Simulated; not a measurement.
# The cost of calculations on C2H5OZn

C2H5OZn has 9 atoms, and is taken here as neutral and with spin multiplicity 2. A run at the r²SCAN-D4/def2-SVP level (98 basis functions) finished in 5.4 s, on 2 threads of an Arm Neoverse V1. Every run below took under ten seconds.

Neighbour distances include: Zn–O 2.33 Å, Zn–C 2.18 Å, C–O 1.44 Å, C–C 1.51 Å. Single points, computed with an electronic-structure code. Settings: unrestricted. Each one ran with 2 threads of an Arm Neoverse V1.
- r²SCAN-D4 (def2-SVP, 98 functions; no search from other starts): 5.4 s; energy −1933.28984 hartree
- HF (STO-3G, 38 functions): 3.6 s; energy −1908.98019 hartree

No cost ratio is given, since the runs differ in settings. ⟨S²⟩ of the unrestricted determinant reaches 1.76, against 0.75 for a pure spin state.

The r²SCAN-D4/def2-SVP run was launched with `dft run input.yaml --threads 2 --pin off --max-ram 4350MiB --events-out events.jsonl --progress --plain --runs-dir runs`.

Each time is the wall time of a single run on a shared host, where other jobs can slow it. The times of the program are those of a development build of December 2026. Unless noted, its times include a search for a lower state from other starts. The results hold for the settings shown, and need not be converged.
